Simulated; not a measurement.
# Timings for SiH3S2O: PBE, CCSD(T) and more

SiH3S2O has 7 atoms, and is taken here with a charge of +1 and with spin multiplicity 1. A run at the CCSD(T)/def2-TZVPP level (199 basis functions) took 47 s, on 2 threads of an Intel Xeon Platinum 8175M (Skylake). Every run below took under a minute.

Neighbour distances: S–S 2.25 Å, Si–S 2.01 Å, Si–H 1.47 Å, O–H 0.96 Å. No bond of normal length joins H2O and SiHS2, which come within 2.96 Å. Single points, run with an electronic-structure code. Settings: def2-TZVPP (199 functions). Each one ran with 2 threads of an Intel Xeon Platinum 8175M (Skylake).

| Method | Energy (hartree) | Correlation energy (hartree) | HOMO–LUMO gap (eV) | Wall time | Notes |
| --- | --- | --- | --- | --- | --- |
| PBE-D4 | −1162.12821 | – | – | 2.5 s |  |
| r²SCAN-D4 | −1162.56656 | – | – | 4.6 s |  |
| B3LYP-D4 | −1162.74590 | – | – | 3.8 s |  |
| PBE0-D4 | −1162.20808 | – | 4.12 | 3.6 s |  |
| ωB97M-V | −1162.59606 | – | – | 9.5 s |  |
| CCSD(T) | −1161.16273 | −0.77132 | – | 47 s | 16 frozen orbitals |

With matching settings and hardware, r²SCAN-D4 took about 1.9 times as long as PBE-D4, ωB97M-V about 3.9 times and CCSD(T) about 19 times.

The CCSD(T) run was launched with `dft run in.yaml --threads 2 --pin off --events-out ev --progress --plain --max-ram 4352MiB`.

Each time is the wall time of a single run on a host shared with other jobs, which makes it rough. The times of the program are those of a development build of December 2026. Unless noted, its times include a search for a lower state from other starts. The results hold for the settings shown, and need not be converged.
